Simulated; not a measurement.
C3H2F4S: results and run times by method

C3H2F4S (SMILES FC1SC1C(F)(F)F) has 10 atoms, and is taken here as neutral and with spin multiplicity 1. A run at the CCSD(T)/def2-SVP level (126 basis functions) took 41 s, on 2 threads of an Intel Xeon at 2.7 GHz. Every run below took under a minute.

Neighbour distances: C–S 1.80 to 1.81 Å, C–F 1.32 to 1.34 Å, C–C 1.48 to 1.51 Å, C–H 1.10 Å. Single points, run with an electronic-structure code. Each one ran with 2 threads of an Intel Xeon at 2.7 GHz.

Method   Basis                       Energy (hartree)  Correlation energy (hartree)  Wall time  Notes
MP2      def2-TZVPP (287 functions)  −911.89931        −1.63930                      13 s       12 frozen orbitals
CCSD(T)  def2-SVP (126 functions)    −910.81414        −1.32307                      41 s       12 frozen orbitals

No ratio is drawn from the two times, since the runs differ in settings.

Another geometry was used too. Neighbour distances: C–S 1.79 to 1.80 Å, C–F 1.33 to 1.34 Å, C–C 1.49 to 1.51 Å, C–H 1.09 Å. Single point, computed with an electronic-structure code. Settings: def2-SVP (126 functions); no search from other starts. r²SCAN-D4 took 2.2 s on 2 threads of an Intel Xeon at 2.7 GHz. Result: energy −912.29297 hartree.

The CCSD(T)/def2-SVP run was launched with:
    dft run input.yaml --threads 2 --pin off --max-ram 4350MiB --events-out events.jsonl --progress --plain --runs-dir runs

Times are wall-clock times, each measured once on a host shared with other jobs, which makes it rough. The times of the program are those of a development build of December 2026. Unless noted, its times include a search for a lower state from other starts. The results hold for the settings shown, and need not be converged.
